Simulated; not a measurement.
# C3H8GeO3: results and run times by method

C3H8GeO3 (SMILES O=C(O)CC[O][GeH3]) has 15 atoms, and is taken here as neutral and with spin multiplicity 1. A run at the CCSD(T)/def2-SVP level (156 basis functions) finished in 66 s, on 4 threads of an Arm Neoverse V1.

Neighbour distances include: Ge–O 1.79 Å, C–O 1.21 to 1.40 Å, C–C 1.50 to 1.52 Å, Ge–H 1.54 Å. Single points, computed with an electronic-structure code. Each one ran with 4 threads of an Arm Neoverse V1.

| Method | Basis | Energy (hartree) | Correlation energy (hartree) | Wall time | Notes |
| --- | --- | --- | --- | --- | --- |
| MP2 | def2-TZVPP (346 functions) | −2419.84912 | −1.45897 | 12 s | 15 frozen orbitals |
| CCSD(T) | def2-SVP (156 functions) | −2418.98972 | −1.27049 | 66 s | 15 frozen orbitals |

No ratio is drawn from the two times, since the runs differ in settings.

Another geometry was used too. Neighbour distances include: Ge–O 1.75 Å, C–O 1.20 to 1.41 Å, C–C 1.51 to 1.53 Å, Ge–H 1.49 to 1.50 Å. Single point, run with an electronic-structure code. Settings: def2-SVP (156 functions); no search from other starts. r²SCAN-D4 took 2.1 s on 4 threads of an Arm Neoverse V1. Result: energy −2421.11610 hartree.

The CCSD(T)/def2-SVP run was launched with `dft run input.yaml --threads 4 --pin off --max-ram 7830MiB --events-out events.jsonl --progress --plain --runs-dir runs`.

Each time is the wall time of a single run on a shared host, where other jobs can slow it. The program was a development build of December 2026, and later builds may differ in speed. Unless noted, its times include a search for a lower state from other starts. The results hold for the settings shown, and need not be converged.
